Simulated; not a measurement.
# C3H6O2: results and run times by method

C3H6O2 has 11 atoms, and is taken here with a charge of +1 and with spin multiplicity 2. A geometry optimisation at the B3LYP-D4/def2-TZVPP level (239 basis functions) took 2.0 min, on 4 threads of an Intel Xeon at 2.5 GHz (Skylake/Cascade Lake). Every run below took under five minutes.

Neighbour distances at the start: C–O 1.28 to 1.50 Å, C–C 1.48 Å, O–H 1.02 Å, C–H 1.10 to 1.11 Å. Geometry optimisations, computed with an electronic-structure code. Settings: unrestricted.

| Method | Basis | Energy (hartree) | Wall time | Hardware |
| --- | --- | --- | --- | --- |
| PBE-D4 | def2-SVP (100 functions) | −267.52021 | 18 s | 4 threads, Arm Neoverse V2 |
| r²SCAN-D4 | def2-TZVPP (239 functions) | −267.99605 | 1.9 min | 4 threads, Intel Xeon at 2.5 GHz (Skylake/Cascade Lake) |
| HF | 6-31G* (87 functions) | −266.50907 | 8.4 s | 4 threads, Arm Neoverse V2 |
| B3LYP-D4 | def2-TZVPP (239 functions) | −268.14751 | 2.0 min | 4 threads, Intel Xeon at 2.5 GHz (Skylake/Cascade Lake) |
| PBE0-D4 | def2-TZVPP (239 functions) | −267.83704 | 96 s | 4 threads, Intel Xeon Platinum 8375C (Ice Lake) |

No ratio to PBE-D4/def2-SVP is drawn for r²SCAN-D4/def2-TZVPP, B3LYP-D4/def2-TZVPP or PBE0-D4/def2-TZVPP, since the runs differ in hardware and settings.

The B3LYP-D4/def2-TZVPP run was launched with `dft run input.yaml --threads 4 --pin off --max-ram 10240MiB --backend cpu --events-out ev --progress --plain --runs-dir out`.

Times are wall-clock times, each measured once on a shared host, where other jobs can slow it. The times of the program are those of a development build of December 2026. Unless noted, its times include a search for a lower state from other starts. Results belong to these settings; their convergence is not shown here.
